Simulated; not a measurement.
# B3H3Se3 at 10 levels of theory: results, times and hardware

B3H3Se3 has 9 atoms, and is taken here as neutral and with spin multiplicity 1. A run at the CCSD(T)/def2-SVP level (153 basis functions) finished in 42 s, on 4 threads of an Arm Neoverse V2, building on an earlier run. Every run below took under a minute.

Neighbour distances: B–Se 1.94 Å, B–H 1.20 Å. Single points, run with an electronic-structure code. Settings: no search from other starts. Each run used 4 threads of an Arm Neoverse V2.

| Method | Basis | Energy (hartree) | Correlation energy (hartree) | HOMO–LUMO gap (eV) | Wall time | Notes |
| --- | --- | --- | --- | --- | --- | --- |
| BLYP-D4 | def2-TZVP (255 functions) | −7281.25355 | – | 3.90 | 3.7 s | started from an earlier run |
| PBE-D4 | def2-TZVP (255 functions) | −7279.97067 | – | 3.90 | 3.2 s | started from an earlier run |
| r²SCAN-D4 | def2-TZVP (255 functions) | −7281.08485 | – | 4.36 | 6.5 s | started from an earlier run |
| HF | STO-3G (72 functions) | −7195.71785 | – | 13.51 | 0.40 s |  |
| BHLYP-D4 | def2-TZVP (255 functions) | −7281.10261 | – | 7.52 | 7.0 s | started from an earlier run |
| HSE06-D4 | def2-TZVP (255 functions) | −7280.22096 | – | 4.93 | 6.5 s | started from an earlier run |
| PBE0-D4 | def2-TZVP (255 functions) | −7280.21737 | – | 5.69 | 9.0 s | started from an earlier run; also forces |
| MP2 | def2-TZVP (255 functions) | −7276.57049 | −1.09404 | – | 6.5 s | 30 frozen orbitals; started from an earlier run |
| RPA@PBE | def2-TZVP (255 functions) | −7277.09623 | −1.70972 | – | 8.0 s | 30 frozen orbitals; started from an earlier run |
| CCSD(T) | def2-SVP (153 functions) | −7275.51465 | −1.00559 | – | 42 s | 30 frozen orbitals; started from an earlier run |

No ratio to PBE-D4/def2-TZVP is drawn for the higher levels, because of different settings or a start from an earlier run.

The CCSD(T)/def2-SVP run was launched with `dft run in.yaml --threads 4 --pin off --events-out ev --progress --plain --max-ram 4787MiB`.

Each time is the wall time of a single run on a shared host, where other jobs can slow it. The times of the program are those of a development build of December 2026. Results belong to these settings; their convergence is not shown here.
